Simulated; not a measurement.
# What PBE0 and RPA@r²SCAN cost for GaSi2H5

GaSi2H5 has 8 atoms, and is taken here as neutral and with spin multiplicity 3, which need not be its ground state. A run at the RPA@r²SCAN/aug-cc-pVDZ level (135 basis functions) took 2.5 min, on 2 threads of an Intel Xeon at 2.8 GHz. Every run below took under five minutes.

Neighbour distances: Ga–Si 2.59 Å, Si–Si 2.34 Å, Si–H 1.49 to 1.50 Å. Single point, run with an electronic-structure code. Settings: aug-cc-pVDZ (135 functions); restricted open-shell. RPA@r²SCAN (19 frozen orbitals) took 2.5 min on 2 threads of an Intel Xeon at 2.8 GHz. Result: energy −2504.43198 hartree, correlation energy −0.53857 hartree.

Another geometry was used too. Neighbour distances: Ga–Si 2.62 Å, Si–Si 2.36 Å, Si–H 1.49 to 1.50 Å. Single point, run with an electronic-structure code. Settings: def2-TZVPD (185 functions); unrestricted. PBE0 took 3.0 min on 1 thread of an AMD EPYC (Zen 3). Result: energy −2506.27528 hartree.

The RPA@r²SCAN/aug-cc-pVDZ run was launched with `dft run in.yaml --threads 2 --pin off --events-out ev --progress --plain --max-ram 4352MiB`.

Times are wall-clock times, each measured once on a shared host, where other jobs can slow it. The times of the program are those of a development build of December 2026. Unless noted, its times include a search for a lower state from other starts. The results hold for the settings shown, and need not be converged.
